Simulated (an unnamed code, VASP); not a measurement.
# Cs3AsI6 at 2 levels of theory: results, times and hardware

The system is a crystal of composition Cs3AsI6. A relaxation of cell and atoms at the r²SCAN+rVV10 level (10 atoms, 4×4×4 k mesh) finished in 5.1 min in the unnamed code, on 4 threads of an Intel Xeon 6975P-C (Granite Rapids).

Starting cell: 10 atoms, space group C2, edges of 8.771, 8.771 and 8.861 Å, angles of 100.9°, 100.9° and 116.7°, 56.79 Å³ per atom. Relaxation of cell and atoms, run with the unnamed code. Settings: plane waves to 500 eV with PAW; a 4×4×4 k mesh; no spin polarisation. r²SCAN+rVV10 took 5.1 min on 4 threads of an Intel Xeon 6975P-C (Granite Rapids). Result: relaxed volume 54.96 Å³/atom, gap 2.89 eV.

The cell is the same as at the start above. Single point with forces and stress, run with VASP 6.6.1. Settings: plane waves to 500 eV with PAW (As, Cs_sv, I); a 4×4×4 k mesh; no spin polarisation; PBEsol. Result: gap 2.72 eV, pressure 0.0 GPa, largest force 0.006 eV/Å.

The r²SCAN+rVV10 run was launched with `dft run input.yaml --threads 4 --pin off --max-ram 4608MiB --backend cpu --events-out ev --progress --plain --runs-dir out`.

Each time is the wall time of a single run on a host shared with other jobs, which makes it rough. The times of the unnamed code are those of a development build of December 2026. Gaps are read on the k mesh, which can miss the band edges. Results belong to these settings; their convergence is not shown here.
